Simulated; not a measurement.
BSi3H9O at 2 levels of theory: results, times and hardware

BSi3H9O has 14 atoms, and is taken here with a charge of −1 and with spin multiplicity 2. A run at the r²SCANh/def2-TZVP level (227 basis functions) needed 28 s, on 4 threads of an Arm Neoverse V2. Every run below took under five minutes.

Neighbour distances include: Si–Si 2.34 to 2.36 Å, Si–O 1.65 Å, B–Si 1.99 Å, Si–H 1.48 to 1.49 Å. Single point, run with an electronic-structure code. Settings: def2-TZVP (227 functions); unrestricted; density fitting. r²SCANh took 28 s on 4 threads of an Arm Neoverse V2. Result: energy −973.92222 hartree.

Another geometry was used too. Neighbour distances include: Si–Si 2.34 to 2.54 Å, Si–O 1.62 Å, B–Si 2.01 Å, Si–H 1.32 to 1.54 Å. The geometry need not be a minimum. Single point with forces, computed with an electronic-structure code. Settings: aug-cc-pVTZ (449 functions); restricted open-shell. HF took 4.5 min on 4 threads of an Arm Neoverse V2. Result: energy −971.60245 hartree.

The r²SCANh/def2-TZVP run was launched with:
    dft run in.yaml --threads 4 --pin off --events-out ev --progress --plain --max-ram 10444MiB

Each time is the wall time of a single run on a host shared with other jobs, which makes it rough. The times of the program are those of a development build of December 2026. Unless noted, its times include a search for a lower state from other starts. Results belong to these settings; their convergence is not shown here.
